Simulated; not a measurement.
Timings for CKO: PBE, CCSD(T) and more

CKO has 3 atoms, and is taken here with a charge of +1 and with spin multiplicity 1. A run at the CCSD(T)/def2-TZVPPD level (113 basis functions) finished in 2.0 s, on 2 threads of an Arm Neoverse V2. Every run below took under ten seconds.

Neighbour distances: K–C 3.11 Å, C–O 1.12 Å. Single points, computed with an electronic-structure code. Each run used 2 threads of an Arm Neoverse V2.

Method     Basis                        Energy (hartree)  Correlation energy (hartree)  HOMO–LUMO gap (eV)  Wall time  Notes
PBE-D4     def2-TZVPPD (113 functions)  −712.77460        –                             –                   0.90 s
revPBE-D4  def2-TZVPPD (113 functions)  −712.99069        –                             –                   0.95 s
B97M-V     def2-TZVPPD (113 functions)  −712.94765        –                             –                   4.3 s
r²SCAN-D4  def2-TZVPPD (113 functions)  −713.02393        –                             –                   1.7 s
HF         STO-3G (23 functions)        −704.25593        –                             –                   0.10 s
HSE06-D4   def2-TZVPPD (113 functions)  −712.80752        –                             –                   1.2 s
PBE0-D4    def2-TZVPPD (113 functions)  −712.82099        –                             10.35               0.95 s
ωB97M-V    def2-TZVPPD (113 functions)  −713.07345        –                             –                   3.9 s
B2PLYP     def2-TZVPPD (113 functions)  −712.90092        –                             –                   1.7 s      7 frozen orbitals
MP2        def2-QZVPPD (199 functions)  −712.39731        −0.58216                      –                   2.1 s      7 frozen orbitals
CCSD(T)    def2-TZVPPD (113 functions)  −712.34084        −0.54172                      –                   2.0 s      7 frozen orbitals

On like hardware and at like settings, ωB97M-V/def2-TZVPPD took about as long as B97M-V/def2-TZVPPD, B2PLYP/def2-TZVPPD about 0.40 times as long and CCSD(T)/def2-TZVPPD about 0.47 times as long. A ratio under one can come from fewer iterations or a quieter host. No ratio to B97M-V/def2-TZVPPD is drawn for PBE0-D4/def2-TZVPPD or MP2/def2-QZVPPD, because of different settings or a very short run.

The CCSD(T)/def2-TZVPPD run was launched with:
    dft run in.yaml --threads 2 --pin off --events-out ev --progress --plain --max-ram 5222MiB

Each time is the wall time of a single run on a shared host, where other jobs can slow it. The program was a development build of December 2026, and later builds may differ in speed. Unless noted, its times include a search for a lower state from other starts. The results hold for the settings shown, and need not be converged.
